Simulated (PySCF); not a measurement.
# How long does TPSSh take for C2LaO4?

C2LaO4 has 7 atoms, and is taken here with a charge of +1 and with spin multiplicity 1. A run at the TPSSh level (116 basis functions) needed 11 s in PySCF, on 2 threads of an Intel Xeon 6975P-C (Granite Rapids), building on an earlier run. Every run below took under a minute.

Neighbour distances: La–O 2.13 Å, La–C 3.08 Å, C–O 1.18 to 1.37 Å, C–C 1.57 Å. Single points with forces, run with PySCF 2.14.0. Settings: La def2-SVP with ECP46, O def2-SVP, C def2-SVP (116 functions); density fitting; started from an earlier run. Each one ran with 2 threads of an Intel Xeon 6975P-C (Granite Rapids).
- BP86: 8.1 s; energy −408.35497 hartree, HOMO–LUMO gap 2.27 eV
- TPSSh: 11 s; energy −408.28298 hartree, HOMO–LUMO gap 3.11 eV

No cost ratio is given, because of a start from an earlier run.

The TPSSh run was launched with `OMP_NUM_THREADS=2 python run.py`.

Times are wall-clock times, each measured once on a shared host, where other jobs can slow it. Results belong to these settings; their convergence is not shown here.
